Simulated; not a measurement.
# How long does PBE0 take for Au3H3?

Au3H3 has 6 atoms, and is taken here as neutral and with spin multiplicity 3, which need not be its ground state. A run at the PBE0-D4/def2-TZVP level (138 basis functions) took 26 s, on 2 threads of an Arm Neoverse V2. Every run below took under a minute.

Neighbour distances: Au–Au 2.68 Å, Au–H 1.57 Å. Single points, run with an electronic-structure code. Settings: def2-TZVP (138 functions); unrestricted; no search from other starts; core potential. Hardware for each run: 2 threads of an Arm Neoverse V2.

| Method | Energy (hartree) | Wall time | Notes |
| --- | --- | --- | --- |
| PBE-D4 | −409.06829 | 8.5 s | started from an earlier run |
| r²SCAN-D4 | −409.11795 | 43 s | started from an earlier run |
| PBE0-D4 | −408.91048 | 26 s |  |

No ratio to PBE-D4 is drawn for r²SCAN-D4 or PBE0-D4, because of different settings or a start from an earlier run.

The PBE0-D4 run was launched with `dft run in.yaml --threads 2 --pin off --events-out ev --progress --plain --max-ram 4352MiB`.

Each time is the wall time of a single run on a host shared with other jobs, which makes it rough. The times of the program are those of a development build of December 2026. The results hold for the settings shown, and need not be converged.
